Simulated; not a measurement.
# How long does PBE0 take for GeSiH2Br2?

GeSiH2Br2 has 6 atoms, and is taken here as neutral and with spin multiplicity 3, which need not be its ground state. A run at the PBE0/def2-TZVPD level (229 basis functions) finished in 36 s, on 2 threads of an Arm Neoverse V1. Every run below took under a minute.

Neighbour distances: Ge–Br 2.41 to 2.99 Å, Si–Br 2.36 Å, Ge–Si 2.50 Å, Si–H 1.50 Å. Single point, computed with an electronic-structure code. Settings: def2-TZVPD (229 functions); unrestricted. PBE0 took 36 s on 2 threads of an Arm Neoverse V1. Result: energy −7515.03664 hartree.

Another geometry was used too. Neighbour distances: Ge–Br 2.39 to 2.65 Å, Si–Br 2.48 Å, Ge–Si 2.47 Å, Si–H 1.47 Å. Single point, computed with an electronic-structure code. Settings: def2-SVP (124 functions); unrestricted; no search from other starts. r²SCAN-D4 took 6.9 s on 2 threads of an Arm Neoverse V1. Result: energy −7514.95129 hartree.

The PBE0/def2-TZVPD run was launched with `dft run input.yaml --threads 2 --pin off --max-ram 4350MiB --events-out events.jsonl --progress --plain --runs-dir runs`.

Times are wall-clock times, each measured once on a host shared with other jobs, which makes it rough. The program was a development build of December 2026, and later builds may differ in speed. Unless noted, its times include a search for a lower state from other starts. Results belong to these settings; their convergence is not shown here.
